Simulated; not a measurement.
# CuHCl2: results and run times by method

CuHCl2 has 4 atoms, and is taken here as neutral and with spin multiplicity 3, which need not be its ground state. A run at the B2PLYP/def2-SVP level (72 basis functions) finished in 30 s, on 1 thread of an AMD EPYC 7R13 (Zen 3).

Neighbour distances: Cu–Cl 2.07 Å, Cu–H 1.42 Å. Single points, run with an electronic-structure code. Settings: def2-SVP (72 functions); unrestricted. Each one ran with 1 thread of an AMD EPYC 7R13 (Zen 3).

| Method | Energy (hartree) | Wall time | Notes |
| --- | --- | --- | --- |
| PBE | −2560.31491 | 27 s |  |
| revPBE | −2560.66585 | 31 s |  |
| r²SCAN | −2560.88004 | 56 s |  |
| HF | −2557.94308 | 9.5 s |  |
| B3LYP | −2561.00566 | 16 s |  |
| PBE0 | −2560.38090 | 15 s |  |
| ωB97M-V | −2560.78067 | 48 s |  |
| B2PLYP | −2560.27996 | 30 s | 19 frozen orbitals |

No ratio to PBE is drawn for the higher levels, because of searches for a lower state.

The B2PLYP run was launched with `dft run in.yaml --threads 1 --pin off --events-out ev --progress --plain --max-ram 4096MiB --backend cpu`.

Each time is the wall time of a single run on a shared host, where other jobs can slow it. The times of the program are those of a development build of December 2026. Unless noted, its times include a search for a lower state from other starts. Results belong to these settings; their convergence is not shown here.
